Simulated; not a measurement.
# Timings for BH2BrCl2: PBE, CCSD(T) and more

BH2BrCl2 has 6 atoms, and is taken here as neutral and with spin multiplicity 1. A run at the CCSD(T)/def2-TZVPP level (191 basis functions) needed 20 s, on 4 threads of an Arm Neoverse V1.

Neighbour distances: B–Cl 1.74 Å, Br–H 1.42 Å, B–H 1.19 Å. No bond of normal length joins BHCl2 and HBr, which come within 3.40 Å. The geometry need not be a minimum. Single points, computed with an electronic-structure code. Each one ran with 4 threads of an Arm Neoverse V1.

| Method | Basis | Energy (hartree) | Correlation energy (hartree) | HOMO–LUMO gap (eV) | Wall time | Notes |
| --- | --- | --- | --- | --- | --- | --- |
| BLYP-D4 | def2-TZVPP (191 functions) | −3520.73107 | – | – | 1.4 s |  |
| PBE-D4 | def2-TZVPP (191 functions) | −3519.91374 | – | – | 1.4 s |  |
| B97M-V | def2-TZVPP (191 functions) | −3520.02924 | – | – | 7.0 s |  |
| r²SCAN-D4 | def2-TZVPP (191 functions) | −3520.62481 | – | – | 2.9 s |  |
| HF | STO-3G (43 functions) | −3479.41157 | – | – | 0.15 s |  |
| B3LYP-D4 | def2-TZVPP (191 functions) | −3520.79039 | – | – | 2.0 s |  |
| PBE0-D4 | def2-TZVPP (191 functions) | −3520.08372 | – | 7.35 | 2.3 s |  |
| ωB97M-V | def2-TZVPP (191 functions) | −3520.51227 | – | – | 6.5 s |  |
| B2PLYP | def2-TZVPP (191 functions) | −3520.04813 | – | – | 3.4 s | 20 frozen orbitals |
| MP2 | def2-QZVPP (346 functions) | −3518.58480 | −1.13319 | – | 11 s | 20 frozen orbitals |
| RPA@PBE | def2-TZVPP (191 functions) | −3518.56797 | −1.24130 | – | 2.9 s | 20 frozen orbitals |
| CCSD(T) | def2-TZVPP (191 functions) | −3518.22353 | −0.84788 | – | 20 s | 20 frozen orbitals |

At the same numerical settings on the same kind of machine, B2PLYP/def2-TZVPP took about 2.5 times as long as PBE-D4/def2-TZVPP, RPA@PBE/def2-TZVPP about 2.1 times and CCSD(T)/def2-TZVPP about 15 times. No ratio to PBE-D4/def2-TZVPP is drawn for MP2/def2-QZVPP, since the runs differ in settings.

The CCSD(T)/def2-TZVPP run was launched with `dft run in.yaml --threads 4 --pin off --events-out ev --progress --plain --max-ram 9574MiB`.

Times are wall-clock times, each measured once on a shared host, where other jobs can slow it. The times of the program are those of a development build of December 2026. Unless noted, its times include a search for a lower state from other starts. Results belong to these settings; their convergence is not shown here.
